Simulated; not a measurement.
# Si2ClF at 2 levels of theory: results, times and hardware

Si2ClF (SMILES F[Si]#[Si]Cl) has 4 atoms, and is taken here as neutral and with spin multiplicity 3, which need not be its ground state. A run at the CCSD(T)/def2-TZVPP level (157 basis functions) finished in 2.6 min, on 1 thread of an Intel Xeon 6975P-C (Granite Rapids). Every run below took under five minutes.

Neighbour distances: Si–Cl 2.10 Å, Si–Si 2.38 Å, Si–F 1.65 Å. Single point, computed with an electronic-structure code. Settings: def2-TZVPP (157 functions); unrestricted. CCSD(T) (16 frozen orbitals) took 2.6 min on 1 thread of an Intel Xeon 6975P-C (Granite Rapids). Result: energy −1137.57995 hartree, correlation energy −0.68209 hartree.

Another geometry was used too. Neighbour distances: Si–Cl 2.15 Å, Si–Si 2.30 Å, Si–F 1.67 Å. Single point, run with an electronic-structure code. Settings: def2-SVP (68 functions); unrestricted; no search from other starts. r²SCAN-D4 took 1.9 s on 1 thread of an Intel Xeon 6975P-C (Granite Rapids). Result: energy −1138.48231 hartree.

The CCSD(T)/def2-TZVPP run was launched with `dft run input.yaml --threads 1 --pin off --max-ram 2610MiB --events-out events.jsonl --progress --plain --runs-dir runs`.

Each time is the wall time of a single run on a shared host, where other jobs can slow it. The program was a development build of December 2026, and later builds may differ in speed. Unless noted, its times include a search for a lower state from other starts. Results belong to these settings; their convergence is not shown here.
